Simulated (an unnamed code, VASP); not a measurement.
BSi16C16: results and run times by method

The system is a supercell of composition BSi16C16 with a charge of +1 per cell. A run at the HSE06 level (33 atoms, 1×1×1 shifted k mesh) finished in 3.4 min in VASP, with 1 MPI rank on an AMD EPYC (Zen 5).

Cell: 33 atoms, edges of 6.188, 6.188 and 10.129 Å, angles of 90°, 90° and 120°, 10.18 Å³ per atom. Single points with forces, stress and fields on a grid, computed with VASP 6.6.1. Settings: plane waves to 520 eV with PAW (B, C, Si); a 1×1×1 shifted k mesh; no spin polarisation.

Method  Largest force (eV/Å)  Wall time  Hardware                                                 Notes
LDA     0.203                 52 s       1 MPI rank, AMD EPYC (Zen 5)                             symmetry off
PBE     0.267                 11 min     1 MPI rank, Intel Xeon Platinum 8481C (Sapphire Rapids)
HSE06   0.145                 3.4 min    1 MPI rank, AMD EPYC (Zen 5)                             PRECFOCK = Fast; symmetry off

With matching settings and hardware, HSE06 took about 4.0 times as long as LDA. The time of HSE06 includes a first step with PBE, which took 57 s. A busy host probably lengthened the run of PBE.

The cell is the same as above. Single points with forces, run with the unnamed code. Settings: no spin polarisation. Each one ran with 8 threads of an Intel Xeon Platinum 8559C (Emerald Rapids).

Method  Basis                         k mesh         Gap (eV)  Largest force (eV/Å)
PBE     PAW (an earlier set), 420 eV  2×2×2 shifted  0.45      0.449
r²SCAN  PAW (an earlier set), 500 eV  1×1×1 shifted  1.98      0.180

Each step of the HSE06 run was launched with:
    mpirun -np 1 vasp_std > vasp.out

Times are wall-clock times, each measured once on a host shared with other jobs, which makes it rough. Gaps lie between the cell's highest filled and lowest empty level on the k mesh. The 1×1×1 mesh is coarse, and a denser one would cost more. Results belong to these settings; their convergence is not shown here.
